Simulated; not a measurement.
Timings for GeSi6: PBE, CCSD(T) and more

GeSi6 has 7 atoms, and is taken here as neutral and with spin multiplicity 3, which need not be its ground state. A run at the CCSD(T)/def2-SVP level (140 basis functions) took 47 s, on 4 threads of an Arm Neoverse V1, building on an earlier run.

Neighbour distances: Ge–Si 2.55 to 2.76 Å, Si–Si 2.37 to 2.67 Å. Single points, computed with an electronic-structure code. Settings: unrestricted; no search from other starts. Hardware for each run: 4 threads of an Arm Neoverse V1.

Method     Basis                      Energy (hartree)  Correlation energy (hartree)  Wall time  Notes
PBE-D4     def2-TZVP (270 functions)  −3812.84691       –                             9.0 s      started from an earlier run
B97M-V     def2-TZVP (270 functions)  −3813.16621       –                             33 s       started from an earlier run
r²SCAN-D4  def2-TZVP (270 functions)  −3813.82691       –                             25 s       started from an earlier run
HF         STO-3G (72 functions)      −3765.16854       –                             1.2 s
PBE0-D4    def2-TZVP (270 functions)  −3813.02593       –                             24 s       started from an earlier run
MP2        def2-TZVP (270 functions)  −3809.81280       −0.93637                      23 s       39 frozen orbitals; started from an earlier run
CCSD(T)    def2-SVP (140 functions)   −3808.85575       −0.85221                      47 s       39 frozen orbitals; started from an earlier run

No ratio to PBE-D4/def2-TZVP is drawn for the higher levels, because of different settings or a start from an earlier run.

The CCSD(T)/def2-SVP run was launched with:
    dft run in.yaml --threads 4 --pin off --events-out ev --progress --plain --max-ram 4787MiB

Times are wall-clock times, each measured once on a host shared with other jobs, which makes it rough. The program was a development build of December 2026, and later builds may differ in speed. Results belong to these settings; their convergence is not shown here.
